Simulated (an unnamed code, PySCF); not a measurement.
# How long does CAM-B3LYP take for CH10Ge2OSi?

CH10Ge2OSi (SMILES [GeH3][CH2][SiH2][O][GeH3]) has 15 atoms, and is taken here as neutral and with spin multiplicity 1. A TDDFT calculation at the CAM-B3LYP/def2-SVPD level (223 basis functions) finished in 53 s in PySCF, on 1 thread of an Arm Neoverse V2.

Neighbour distances include: Ge–O 1.78 Å, Ge–C 1.96 Å, Si–O 1.66 Å, Si–C 1.86 Å. TDDFT calculation with polarisability, run with PySCF 2.14.0 (with in-house routines). Settings: def2-SVPD (223 functions); density fitting; continuum solvent, acetonitrile. CAM-B3LYP (6 singlets) took 53 s on 1 thread of an Arm Neoverse V2. Result: lowest singlet excitation 7.02 eV, HOMO–LUMO gap 10.37 eV.

Another geometry was used too. Neighbour distances include: Ge–O 1.73 Å, Ge–C 1.96 Å, Si–O 1.62 Å, Si–C 1.90 Å. Single point with forces, run with the unnamed code. Settings: cc-pVQZ (605 functions); SVWN5. Result: energy −4554.62308 hartree, HOMO–LUMO gap 5.64 eV, dipole 1.18 D.

Times are wall-clock times, each measured once on a shared host, where other jobs can slow it. Results belong to these settings; their convergence is not shown here.
